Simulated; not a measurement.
Si19N24: results and run times by method

The system is a supercell of composition Si19N24 with a charge of +2 per cell. A run at the HSE06 level (43 atoms, 1×1×1 shifted k mesh) finished in 4.8 s, on one NVIDIA GB200 GPU and 8 threads of an Arm Neoverse V2. Every run below took under ten seconds.

Cell: 43 atoms, edges of 7.625, 7.625 and 8.731 Å, angles of 90°, 90° and 120°, 10.22 Å³ per atom. Single point with forces, populations and analysis of states, run with an electronic-structure code. Settings: plane waves to 420 eV with PAW; a 1×1×1 shifted k mesh; no spin polarisation; symmetry off. HSE06 took 4.8 s on one NVIDIA GB200 GPU and 8 threads of an Arm Neoverse V2. Result: gap 3.48 eV, largest force 0.430 eV/Å.

Starting cell: 43 atoms, edges of 7.625, 7.625 and 8.731 Å, angles of 90°, 90° and 120°, 10.22 Å³ per atom. Its atoms' positions may differ from those above. Relaxation of the atoms, computed with an electronic-structure code. Further output: populations. Settings: plane waves to 420 eV with PAW; a 1×1×1 shifted k mesh; no spin polarisation; symmetry off. PBEsol took 4.5 s on one NVIDIA GB200 GPU and 8 threads of an Arm Neoverse V2. Result: gap 2.39 eV.

The HSE06 run was launched with:
    dft run in.yaml --threads 8 --pin off --max-ram 118750MiB --runs-dir r --events-out ev --progress --plain --backend cuda --devices 0, --max-vram 170GiB

Times are wall-clock times, each measured once on a host shared with other jobs, which makes it rough. Other jobs may have used the GPU too. The program was a development build of December 2026, and later builds may differ in speed. Gaps lie between the cell's highest filled and lowest empty level on the k mesh. The 1×1×1 mesh is coarse, and a denser one would cost more. Results belong to these settings; their convergence is not shown here.
